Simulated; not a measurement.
# Mg6O5 at 3 levels of theory: results, times and hardware

Mg6O5 has 11 atoms, and is taken here with a charge of −1 and with spin multiplicity 2. A run at the PBE0-D4/def2-TZVP level (347 basis functions) took 3.3 min, on 4 threads of an Arm Neoverse V2.

Neighbour distances: Mg–Mg 2.72 to 3.47 Å, Mg–O 1.92 to 2.17 Å. Single points, run with an electronic-structure code. Settings: def2-TZVP (347 functions); unrestricted; no search from other starts. Each run used 4 threads of an Arm Neoverse V2.
- PBE-D4 (started from an earlier run): 47 s; energy −1576.20144 hartree
- r²SCAN-D4 (started from an earlier run): 1.9 min; energy −1576.99707 hartree
- PBE0-D4: 3.3 min; energy −1576.27320 hartree

No ratio to PBE-D4 is drawn for r²SCAN-D4 or PBE0-D4, because of different settings or a start from an earlier run. The highest filled level lies above zero in at least one run, where the extra charge is then held only by the finite basis. ⟨S²⟩ of the unrestricted determinant reaches 0.90, against 0.75 for a pure spin state.

The PBE0-D4 run was launched with `dft run in.yaml --threads 4 --pin off --events-out ev --progress --plain --max-ram 6963MiB`.

Times are wall-clock times, each measured once on a shared host, where other jobs can slow it. The program was a development build of December 2026, and later builds may differ in speed. Results belong to these settings; their convergence is not shown here.
